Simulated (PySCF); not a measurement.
# How long does CCSD take for C4H6BCl?

C4H6BCl (SMILES CC=C=CBCl) has 12 atoms, and is taken here as neutral and with spin multiplicity 1. A run at the CCSD/6-31G* level (100 basis functions) took 77 s in PySCF, on 1 thread of an Intel Xeon at 2.5 GHz (Skylake/Cascade Lake). Every run below took under five minutes.

Neighbour distances include: B–Cl 1.70 Å, C–C 1.29 to 1.50 Å, B–C 1.54 Å, C–H 1.08 to 1.09 Å. Single points, computed with PySCF 2.14.0. Hardware for each run: 1 thread of an Intel Xeon at 2.5 GHz (Skylake/Cascade Lake).
- PBE (def2-SVP, 118 functions; also forces): 2.4 min; energy −640.34560 hartree, HOMO–LUMO gap 3.61 eV, dipole 1.94 D
- HF (def2-SVP, 118 functions; also forces): 54 s; energy −638.86114 hartree, HOMO–LUMO gap 12.12 eV, dipole 1.86 D
- B3LYP (6-31G*, 106 functions; Cartesian functions; also forces): 2.5 min; energy −641.07294 hartree, HOMO–LUMO gap 5.30 eV, dipole 2.09 D
- PBE0 (def2-SVP, 118 functions; also forces): 2.8 min; energy −640.41359 hartree, HOMO–LUMO gap 5.71 eV, dipole 1.91 D
- CCSD (6-31G*, 100 functions; 10 frozen orbitals): 77 s; energy −639.87288 hartree, correlation energy −0.75619 hartree

No ratio to PBE/def2-SVP is drawn for B3LYP/6-31G*, PBE0/def2-SVP or CCSD/6-31G*, because of different settings or possibly different loads on the hosts. A busy host probably lengthened the runs of HF/def2-SVP, PBE0/def2-SVP and CCSD/6-31G*.

The CCSD/6-31G* run was launched with `OMP_NUM_THREADS=1 python job.py`.

Times are wall-clock times, each measured once on a shared host, where other jobs can slow it. The results hold for the settings shown, and need not be converged.
